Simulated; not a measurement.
# Timings for C3H5O: PBE, CCSD(T) and more

C3H5O has 9 atoms, and is taken here with a charge of +1 and with spin multiplicity 1. A run at the CCSD(T)/def2-TZVPP level (194 basis functions) took 55 s, on 2 threads of an Arm Neoverse V2. Every run below took under a minute.

Neighbour distances: C–O 1.28 Å, C–C 1.35 to 1.41 Å, O–H 0.97 Å, C–H 1.08 to 1.09 Å. Single points, run with an electronic-structure code. Settings: def2-TZVPP (194 functions). Hardware for each run: 2 threads of an Arm Neoverse V2.

| Method | Energy (hartree) | Correlation energy (hartree) | HOMO–LUMO gap (eV) | Wall time | Notes |
| --- | --- | --- | --- | --- | --- |
| PBE-D4 | −192.07467 | – | – | 1.6 s |  |
| r²SCAN-D4 | −192.19765 | – | – | 3.3 s |  |
| B3LYP-D4 | −192.32014 | – | – | 2.4 s |  |
| PBE0-D4 | −192.08391 | – | 5.56 | 2.2 s |  |
| ωB97M-V | −192.22553 | – | – | 7.0 s |  |
| CCSD(T) | −191.91521 | −0.74813 | – | 55 s | 4 frozen orbitals |

With matching settings and hardware, r²SCAN-D4 took about 2.0 times as long as PBE-D4, ωB97M-V about 4.4 times and CCSD(T) about 34 times.

The CCSD(T) run was launched with `dft run in.yaml --threads 2 --pin off --events-out ev --progress --plain --max-ram 4352MiB`.

Times are wall-clock times, each measured once on a shared host, where other jobs can slow it. The times of the program are those of a development build of December 2026. Unless noted, its times include a search for a lower state from other starts. Results belong to these settings; their convergence is not shown here.
